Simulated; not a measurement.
# How long does HSE06 take for LiSi63C63?

The system is a supercell of composition LiSi63C63. A run at the HSE06 level (127 atoms, 1×1×1 shifted k mesh) took 66 s, on one NVIDIA H100 GPU and 4 threads of an AMD EPYC 7R13 (Zen 3), building on an earlier run. Every run below took under five minutes.

Cell: 127 atoms, edges of 12.388 Å, angles of 60°, 10.58 Å³ per atom. Single points with forces, computed with an electronic-structure code. Settings: spin-polarised; total moment held. Each run used one NVIDIA H100 GPU and 4 threads of an AMD EPYC 7R13 (Zen 3).

| Method | Basis | k mesh | Gap (eV) | Largest force (eV/Å) | Net moment (μB) | Wall time | Notes |
| --- | --- | --- | --- | --- | --- | --- | --- |
| PBE | PAW (an earlier set), 420 eV | 2×2×2 shifted | 0.10 | 0.267 | 1.00 | 26 s | started from an earlier run; also populations, field gradients and analysis of states |
| r²SCAN | PAW (an earlier set), 500 eV | 2×2×2 shifted | 0.16 | 0.268 | 1.00 | 15 s |  |
| HSE06 | PAW (an earlier set), 420 eV | 1×1×1 shifted | – | 0.269 | – | 66 s | started from an earlier run; also populations, field gradients and analysis of states |

No ratio to PBE is drawn for r²SCAN or HSE06, since the runs differ in settings. At one k point in this cell, the results of HSE06 may be off.

Each time is the wall time of a single run on a shared host, where other jobs can slow it. Other jobs may have used the GPU too. The times of the program are those of a development build of December 2026. With spin, its times can include a search for a lower state. Gaps lie between the cell's highest filled and lowest empty level on the k mesh. Results belong to these settings; their convergence is not shown here.
